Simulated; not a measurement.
# CHClSi2: results and run times by method

CHClSi2 (SMILES [Si]=[Si]=CCl) has 5 atoms, and is taken here as neutral and with spin multiplicity 1. A run at the r²SCAN-D4/def2-SVP level (73 basis functions) finished in 2.0 s, on 1 thread of an Arm Neoverse V1. Every run below took under ten seconds.

Neighbour distances: Si–Si 2.17 Å, C–Cl 1.78 Å, Si–C 1.78 Å, C–H 1.08 Å. Single points, run with an electronic-structure code. Hardware for each run: 1 thread of an Arm Neoverse V1.
- r²SCAN-D4 (def2-SVP, 73 functions; no search from other starts): 2.0 s; energy −1077.28012 hartree
- HF (STO-3G, 33 functions): 0.30 s; energy −1063.51803 hartree

No cost ratio is given, since the runs differ in settings.

The r²SCAN-D4/def2-SVP run was launched with `dft run input.yaml --threads 1 --pin off --max-ram 2610MiB --events-out events.jsonl --progress --plain --runs-dir runs`.

Times are wall-clock times, each measured once on a host shared with other jobs, which makes it rough. The times of the program are those of a development build of December 2026. Unless noted, its times include a search for a lower state from other starts. The results hold for the settings shown, and need not be converged.
